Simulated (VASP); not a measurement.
Pa at 2 levels of theory: results, times and hardware

The system is a crystal of composition Pa. A run at the r²SCAN level (4 atoms, 6×6×2 k mesh) needed 20 min in VASP, with 1 MPI rank on an Intel Xeon Platinum 8259CL (Cascade Lake).

Cell: 4 atoms, space group P6_3/mmc, edges of 3.343, 3.343 and 10.827 Å, angles of 90°, 90° and 60°, 26.20 Å³ per atom. Single points with forces and stress, computed with VASP 6.6.1. Settings: a 6×6×2 k mesh; no spin polarisation. Each one ran with 1 MPI rank on an Intel Xeon Platinum 8259CL (Cascade Lake).

Method  Basis             Gap (eV)  Pressure (GPa)  Wall time  Notes
PBEsol  PAW (Pa), 500 eV  none      −8.3            4.6 min
r²SCAN  PAW (Pa), 800 eV  none      −4.4            20 min     also fields on a grid

No cost ratio is given, since the runs differ in settings. The time of r²SCAN includes a first step with PBE, which took 9.0 min. A busy host probably lengthened the run of PBEsol.

Each step of the r²SCAN run was launched with:
    mpirun -np 1 vasp_std > vasp.out

Each time is the wall time of a single run on a shared host, where other jobs can slow it. The results hold for the settings shown, and need not be converged.
